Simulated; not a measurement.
# Timings for C3H3Zn: HF and r²SCAN

C3H3Zn (SMILES [CH2]C#[C][ZnH]) has 7 atoms, and is taken here as neutral and with spin multiplicity 2. A run at the r²SCAN-D4/def2-SVP level (88 basis functions) took 4.2 s, on 2 threads of an Intel Xeon at 2.5 GHz (Skylake/Cascade Lake).

Neighbour distances: Zn–C 1.91 Å, C–C 1.23 to 1.35 Å, Zn–H 1.49 Å, C–H 1.08 Å. Single points, computed with an electronic-structure code. Settings: unrestricted. Hardware for each run: 2 threads of an Intel Xeon at 2.5 GHz (Skylake/Cascade Lake).
- r²SCAN-D4 (def2-SVP, 88 functions; no search from other starts): 4.2 s; energy −1894.97485 hartree
- HF (STO-3G, 36 functions): 16 s; energy −1871.26422 hartree

No cost ratio is given, since the runs differ in settings. ⟨S²⟩ of the unrestricted determinant reaches 3.19, against 0.75 for a pure spin state.

The r²SCAN-D4/def2-SVP run was launched with `dft run input.yaml --threads 2 --pin off --max-ram 4350MiB --events-out events.jsonl --progress --plain --runs-dir runs`.

Each time is the wall time of a single run on a shared host, where other jobs can slow it. The program was a development build of December 2026, and later builds may differ in speed. Unless noted, its times include a search for a lower state from other starts. The results hold for the settings shown, and need not be converged.
